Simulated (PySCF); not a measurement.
# C6H6ClFO at 3 levels of theory: results, times and hardware

C6H6ClFO (SMILES CC1=C(F)OC(Cl)=CC1) has 15 atoms, and is taken here as neutral and with spin multiplicity 1. An NMR calculation at the PBE0/pcSseg-1 level (190 basis functions) took 39 s in PySCF, on 1 thread of an Intel Xeon Platinum 8259CL (Cascade Lake).

Neighbour distances include: C–Cl 1.72 Å, C–F 1.34 Å, C–O 1.36 Å, C–C 1.32 to 1.51 Å. NMR calculations with field gradients, run with PySCF 2.14.0 (with in-house routines). Settings: density fitting. Each one ran with 1 thread of an Intel Xeon Platinum 8259CL (Cascade Lake).
- revPBE (3-21G, 97 functions; continuum solvent, water; also a triplet excitation): 16 s; mean C shielding 126.5 ppm, mean H shielding 30.55 ppm, HOMO–LUMO gap 4.29 eV
- PBE0 (pcSseg-1, 190 functions): 39 s; mean C shielding 95.1 ppm, mean H shielding 29.07 ppm, HOMO–LUMO gap 6.40 eV
- WP04 (6-31++G**, 202 functions): 81 s; mean C shielding 100.7 ppm, mean H shielding 29.54 ppm, HOMO–LUMO gap 5.42 eV

No ratio to revPBE/3-21G is drawn for PBE0/pcSseg-1 or WP04/6-31++G**, since the runs differ in settings.

Times are wall-clock times, each measured once on a host shared with other jobs, which makes it rough. Results belong to these settings; their convergence is not shown here.
